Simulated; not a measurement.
# Timings for CaMgNiH4: LDA, r²SCAN and more

The system is a periodic cell of composition CaMgNiH4. A relaxation of cell and atoms at the r²SCAN level (28 atoms, 4×4×4 k mesh) took 40 s, on 8 threads of an AMD EPYC 9R45 (Zen 5). Every run below took under five minutes.

Starting cell: 28 atoms, space group P2_13, edges of 6.721 Å, angles of 90°, 10.84 Å³ per atom. Relaxations of cell and atoms, run with an electronic-structure code. Settings: a 4×4×4 k mesh; no spin polarisation.

| Method | Basis | Relaxed volume (Å³/atom) | Gap (eV) | Wall time | Hardware | Notes |
| --- | --- | --- | --- | --- | --- | --- |
| LDA | PAW, 420 eV | 10.18 | 1.77 | 69 s | 8 threads, Intel Xeon at 2.7 GHz |  |
| PBEsol | PAW, 420 eV | 10.58 | 1.80 | 41 s | 8 threads, Intel Xeon Platinum 8488C (Sapphire Rapids) |  |
| r²SCAN | PAW, 500 eV | 10.73 | 2.18 | 40 s | 8 threads, AMD EPYC 9R45 (Zen 5) | also fields on a grid |

No ratio to LDA is drawn for r²SCAN, since the runs differ in hardware and settings.

The r²SCAN run was launched with `dft run input.yaml --threads 8 --pin off --max-ram 22528MiB --backend cpu --events-out ev --progress --plain --runs-dir out`.

Times are wall-clock times, each measured once on a host shared with other jobs, which makes it rough. The times of the program are those of a development build of December 2026. Gaps are read on the k mesh, which can miss the band edges. Results belong to these settings; their convergence is not shown here.
